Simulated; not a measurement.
# Timings for PNH7: PBE, CCSD(T) and more

PNH7 (SMILES P.[NH4+]) has 9 atoms, and is taken here with a charge of +1 and with spin multiplicity 1. A run at the CCSD(T)/def2-TZVPPD level (204 basis functions) needed 26 s, on 2 threads of an Arm Neoverse V2. Every run below took under a minute.

Neighbour distances: P–H 1.41 Å, N–H 1.02 to 1.07 Å. No bond of normal length joins NH4 and PH3, which come within 2.21 Å. Single points, computed with an electronic-structure code. Each run used 2 threads of an Arm Neoverse V2.

| Method | Basis | Energy (hartree) | Correlation energy (hartree) | HOMO–LUMO gap (eV) | Wall time | Notes |
| --- | --- | --- | --- | --- | --- | --- |
| BLYP-D4 | def2-TZVPPD (204 functions) | −400.06999 | – | – | 1.6 s |  |
| PBE-D4 | def2-TZVPPD (204 functions) | −399.86117 | – | – | 1.6 s |  |
| B97M-V | def2-TZVPPD (204 functions) | −399.99613 | – | – | 6.5 s |  |
| r²SCAN-D4 | def2-TZVPPD (204 functions) | −400.03503 | – | – | 2.6 s |  |
| HF | STO-3G (21 functions) | −394.53247 | – | – | 0.10 s |  |
| B3LYP-D4 | def2-TZVPPD (204 functions) | −400.13193 | – | – | 2.1 s |  |
| PBE0-D4 | def2-TZVPPD (204 functions) | −399.90091 | – | 7.53 | 1.9 s |  |
| ωB97M-V | def2-TZVPPD (204 functions) | −400.02498 | – | – | 6.5 s |  |
| B2PLYP | def2-TZVPPD (204 functions) | −399.92066 | – | – | 3.4 s | 6 frozen orbitals |
| MP2 | def2-QZVPPD (370 functions) | −399.51255 | −0.43203 | – | 9.5 s | 6 frozen orbitals |
| CCSD(T) | def2-TZVPPD (204 functions) | −399.52957 | −0.46165 | – | 26 s | 6 frozen orbitals |

On like hardware and at like settings, ωB97M-V/def2-TZVPPD took about 4.2 times as long as PBE-D4/def2-TZVPPD, B2PLYP/def2-TZVPPD about 2.2 times and CCSD(T)/def2-TZVPPD about 17 times. No ratio to PBE-D4/def2-TZVPPD is drawn for MP2/def2-QZVPPD, since the runs differ in settings.

The CCSD(T)/def2-TZVPPD run was launched with `dft run in.yaml --threads 2 --pin off --events-out ev --progress --plain --max-ram 5222MiB`.

Times are wall-clock times, each measured once on a shared host, where other jobs can slow it. The times of the program are those of a development build of December 2026. Unless noted, its times include a search for a lower state from other starts. The results hold for the settings shown, and need not be converged.
